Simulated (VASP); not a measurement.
# How long does PBE0 take for S?

The system is a crystal of composition S. A run at the PBE0 level (2 atoms, 3×3×3 k mesh) took 71 s in VASP, with 1 MPI rank on an Intel Xeon (Emerald Rapids).

Starting cell: 2 atoms, space group R-3m, edges of 4.546 Å, angles of 54.5°, 28.95 Å³ per atom. Relaxations of cell and atoms, run with VASP 6.6.1. Settings: plane waves to 600 eV with PAW (S); a 6×6×6 k mesh; no spin polarisation.

| Method | Relaxed volume (Å³/atom) | Gap (eV) | Wall time | Hardware |
| --- | --- | --- | --- | --- |
| PBEsol | 16.52 | none | 4.3 min | 1 MPI rank, Intel Xeon Platinum 8559C (Emerald Rapids) |
| r²SCAN | 17.01 | none | 15 min | 1 MPI rank, Intel Xeon 6975P-C (Granite Rapids) |

No cost ratio is given, since the runs differ in hardware. The cell relaxes to 17.01 Å³ per atom with r²SCAN, against 16.52 with PBEsol. The time of r²SCAN includes a first step with PBE, which took 12 s. A busy host probably lengthened the run of r²SCAN.

Another cell: 2 atoms, space group R-3m, edges of 4.181, 4.181 and 5.558 Å, angles of 112.1°, 112.1° and 60°, 37.90 Å³ per atom. Single point with forces and stress, run with VASP 6.6.1. Settings: plane waves to 400 eV with PAW (S); a 3×3×3 k mesh; no spin polarisation. PBE0 took 71 s with 1 MPI rank on an Intel Xeon (Emerald Rapids). Result: no gap, pressure 5.0 GPa, largest force 6.527 eV/Å.

The forces show that the atoms are well away from equilibrium. The time of PBE0 includes a first step with PBE, which took 4.9 s.

Each step of the PBE0 run was launched with `mpirun -np 1 vasp_std > vasp.out`.

Times are wall-clock times, each measured once on a host shared with other jobs, which makes it rough. The 3×3×3 mesh is coarse, and a denser one would cost more. Results belong to these settings; their convergence is not shown here.
